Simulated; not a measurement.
# The cost of calculations on CuGa15N16

The system is a supercell of composition CuGa15N16 with a charge of −2 per cell. A run at the HSE06 level (32 atoms, 1×1×1 shifted k mesh) finished in 36 s, on 8 threads of an Arm Neoverse V2, building on an earlier run. Every run below took under a minute.

Cell: 32 atoms, edges of 6.437, 6.437 and 10.487 Å, angles of 90°, 90° and 120°, 11.76 Å³ per atom. Single points with forces, computed with an electronic-structure code. Settings: a 1×1×1 shifted k mesh; no spin polarisation. Each one ran with 8 threads of an Arm Neoverse V2.

| Method | Basis | Gap (eV) | Largest force (eV/Å) | Wall time | Notes |
| --- | --- | --- | --- | --- | --- |
| PBE | PAW (an earlier set), 550 eV | 1.74 | 0.033 | 4.3 s |  |
| r²SCAN | PAW (an earlier set), 500 eV | 1.98 | 0.235 | 5.7 s |  |
| HSE06 | PAW (an earlier set), 420 eV | 3.35 | 0.393 | 36 s | started from an earlier run; also populations and analysis of states |

No ratio to PBE is drawn for r²SCAN or HSE06, since the runs differ in settings. At one k point in this cell, the results of HSE06 may be off.

The HSE06 run was launched with `dft run input.yaml --threads 8 --pin off --max-ram 19783MiB --backend cpu --events-out ev --progress --plain --runs-dir out`.

Times are wall-clock times, each measured once on a host shared with other jobs, which makes it rough. The times of the program are those of a development build of December 2026. Gaps lie between the cell's highest filled and lowest empty level on the k mesh. The 1×1×1 mesh is coarse, and a denser one would cost more. Results belong to these settings; their convergence is not shown here.
